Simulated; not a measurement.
# BSi48C46: results and run times by method

The system is a supercell of composition BSi48C46 with a charge of +2 per cell. A run at the HSE06 level (95 atoms, 1×1×1 shifted k mesh) took 13 min, on 7 threads of an Arm Neoverse V2.

Starting cell: 95 atoms, edges of 9.234, 10.663 and 10.076 Å, angles of 90°, 10.44 Å³ per atom. Relaxation of the atoms, computed with an electronic-structure code. Further output: populations. Settings: plane waves to 420 eV with PAW; a 1×1×1 shifted k mesh; spin-polarised; symmetry off. PBEsol took 2.4 min on 7 threads of an Arm Neoverse V2. Result: gap 0.17 eV, net moment 1.00 μB.

Cell: 95 atoms, edges of 9.234, 10.663 and 10.076 Å, angles of 90°, 10.44 Å³ per atom. Its atoms' positions may differ from those above. Single point with forces, populations and analysis of states, computed with an electronic-structure code. Settings: plane waves to 420 eV with PAW; a 1×1×1 shifted k mesh; spin-polarised; symmetry off. HSE06 took 13 min on 7 threads of an Arm Neoverse V2. Result: largest force 0.635 eV/Å.

At one k point in this cell, the results of HSE06 may be off. The forces show that the atoms are well away from equilibrium.

Times are wall-clock times, each measured once on a host shared with other jobs, which makes it rough. The program was a development build of December 2026, and later builds may differ in speed. With spin, its times can include a search for a lower state. Gaps lie between the cell's highest filled and lowest empty level on the k mesh. The results hold for the settings shown, and need not be converged.
